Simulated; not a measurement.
# Timings for LaS2: LDA, PBE0 and more

The system is a periodic cell of composition LaS2. A run at the PBE0 level (24 atoms, 2×2×4 k mesh) took 11 min, on 6 threads of an Arm Neoverse V1.

Starting cell: 24 atoms, space group Pnma, edges of 8.177, 16.405 and 4.159 Å, angles of 90°, 23.25 Å³ per atom. Relaxations of cell and atoms, computed with an electronic-structure code. Settings: no spin polarisation.

| Method | Basis | k mesh | Relaxed volume (Å³/atom) | Gap (eV) | Wall time | Hardware | Notes |
| --- | --- | --- | --- | --- | --- | --- | --- |
| LDA | PAW (an earlier set), 420 eV | 6×4×8 | 21.62 | 0.35 | 12 min | 8 threads, Arm Neoverse V1 | also fields on a grid |
| PBEsol | PAW (an earlier set), 420 eV | 6×4×8 | 22.14 | 0.43 | 12 min | 8 threads, Arm Neoverse V1 | also fields on a grid |
| r²SCAN | PAW (an earlier set), 500 eV | 4×2×8 | 23.32 | 0.94 | 1.7 min | 8 threads, AMD EPYC 9R45 (Zen 5) |  |

No ratio to LDA is drawn for r²SCAN, since the runs differ in hardware and settings.

Another cell: 24 atoms, space group Pnma, edges of 8.184, 16.423 and 4.164 Å, angles of 90°, 23.32 Å³ per atom. Single point with forces, stress, DOS, Bader charges, populations and fields on a grid, computed with an electronic-structure code. Settings: plane waves to 420 eV with PAW (an earlier set); a 2×2×4 k mesh; no spin polarisation. PBE0 took 11 min on 6 threads of an Arm Neoverse V1. Result: gap 2.00 eV, pressure −1.0 GPa, largest force 0.248 eV/Å.

The PBE0 run was launched with `dft run input.yaml --threads 6 --pin off --max-ram 14336MiB --backend cpu --events-out ev --progress --plain --runs-dir out`.

Each time is the wall time of a single run on a host shared with other jobs, which makes it rough. The program was a development build of December 2026, and later builds may differ in speed. Gaps are read on the k mesh, which can miss the band edges. The results hold for the settings shown, and need not be converged.
